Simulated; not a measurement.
# The cost of calculations on MgTi23HO48

The system is a supercell of composition MgTi23HO48 with a charge of −1 per cell. A relaxation of the atoms at the r²SCAN level (73 atoms, 1×1×1 k mesh) took 5.9 min, on 8 threads of an Intel Xeon Platinum 8488C (Sapphire Rapids).

Starting cell: 73 atoms, edges of 9.187, 9.187 and 8.876 Å, angles of 90°, 10.26 Å³ per atom. Relaxations of the atoms, computed with an electronic-structure code. Settings: a 1×1×1 k mesh; no spin polarisation; symmetry off.

| Method | Basis | Gap (eV) | Wall time | Hardware |
| --- | --- | --- | --- | --- |
| PBE | PAW, 420 eV | 2.10 | 2.1 min | 8 threads, Arm Neoverse V1 |
| r²SCAN | PAW, 500 eV | 2.41 | 5.9 min | 8 threads, Intel Xeon Platinum 8488C (Sapphire Rapids) |

No ratio is drawn from the two times, since the runs differ in hardware and settings.

The r²SCAN run was launched with `dft run input.yaml --threads 8 --pin off --max-ram 18432MiB --backend cpu --events-out ev --progress --plain --runs-dir out`.

Each time is the wall time of a single run on a shared host, where other jobs can slow it. The times of the program are those of a development build of December 2026. Gaps lie between the cell's highest filled and lowest empty level on the k mesh. The 1×1×1 mesh is coarse, and a denser one would cost more. The results hold for the settings shown, and need not be converged.
